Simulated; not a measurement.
How long does CCSD(T) take for CH3MgO?

CH3MgO has 6 atoms, and is taken here with a charge of +1 and with spin multiplicity 1. A run at the CCSD(T)/def2-TZVPP level (136 basis functions) needed 14 s, on 2 threads of an Intel Xeon Platinum 8259CL (Cascade Lake). Every run below took under a minute.

Neighbour distances: Mg–C 2.25 Å, C–O 1.35 Å, O–H 0.96 Å, C–H 1.09 Å. Single points, run with an electronic-structure code. Settings: def2-TZVPP (136 functions). Each one ran with 2 threads of an Intel Xeon Platinum 8259CL (Cascade Lake).

Method     Energy (hartree)  Correlation energy (hartree)  HOMO–LUMO gap (eV)  Wall time  Notes
PBE-D4     −314.71741        –                             –                   1.5 s
r²SCAN-D4  −314.87427        –                             –                   2.3 s
B3LYP-D4   −314.99445        –                             –                   1.7 s
PBE0-D4    −314.73112        –                             3.41                1.7 s
ωB97M-V    −314.90349        –                             –                   4.7 s
CCSD(T)    −314.48884        −0.64488                      –                   14 s       3 frozen orbitals

With matching settings and hardware, r²SCAN-D4 took about 1.5 times as long as PBE-D4, ωB97M-V about 3.1 times and CCSD(T) about 9.3 times.

The CCSD(T) run was launched with:
    dft run in.yaml --threads 2 --pin off --events-out ev --progress --plain --max-ram 4352MiB

Each time is the wall time of a single run on a host shared with other jobs, which makes it rough. The times of the program are those of a development build of December 2026. Unless noted, its times include a search for a lower state from other starts. The results hold for the settings shown, and need not be converged.
